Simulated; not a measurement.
# The cost of calculations on SrLa2S4

The system is a crystal of composition SrLa2S4. A run at the HSE06 level (14 atoms, 2×2×2 k mesh) finished in 74 s, on one NVIDIA H100 GPU and 2 threads of an AMD EPYC 7R13 (Zen 3). Every run below took under five minutes.

Cell: 14 atoms, space group I-42d, edges of 7.634 Å, angles of 109.4°, 109.4° and 109.7°, 24.46 Å³ per atom. Single points with forces, stress and bands on a path, computed with an electronic-structure code. Settings: no spin polarisation. Hardware for each run: one NVIDIA H100 GPU and 2 threads of an AMD EPYC 7R13 (Zen 3).

| Method | Basis | k mesh | Gap (eV) | Pressure (GPa) | Largest force (eV/Å) | Wall time | Notes |
| --- | --- | --- | --- | --- | --- | --- | --- |
| PBE | PAW, 420 eV | 4×4×4 | 2.25 | 0.0 | 0.028 | 46 s |  |
| r²SCAN | PAW, 500 eV | 4×4×4 | 2.63 | 0.0 | 0.005 | 22 s |  |
| HSE06 | PAW, 420 eV | 2×2×2 | 3.12 | −0.7 | 0.039 | 74 s | also fields on a grid |
| PBE0 | PAW, 420 eV | 2×2×2 | 3.83 | −0.7 | 0.035 | 60 s |  |

No ratio to PBE is drawn for r²SCAN, HSE06 or PBE0, since the runs differ in settings.

Starting cell: 14 atoms, space group I-42d, edges of 7.634 Å, angles of 109.4°, 109.4° and 109.7°, 24.46 Å³ per atom. Relaxation of cell and atoms, computed with an electronic-structure code. Settings: plane waves to 500 eV with PAW; a 4×4×4 k mesh; no spin polarisation. r²SCAN took 65 s on one NVIDIA H100 GPU and 2 threads of an AMD EPYC 7R13 (Zen 3). Result: relaxed volume 24.46 Å³/atom, gap 2.63 eV.

Times are wall-clock times, each measured once on a host shared with other jobs, which makes it rough. Other jobs may have used the GPU too. The program was a development build of December 2026, and later builds may differ in speed. Gaps are read on the k mesh, which can miss the band edges. Results belong to these settings; their convergence is not shown here.
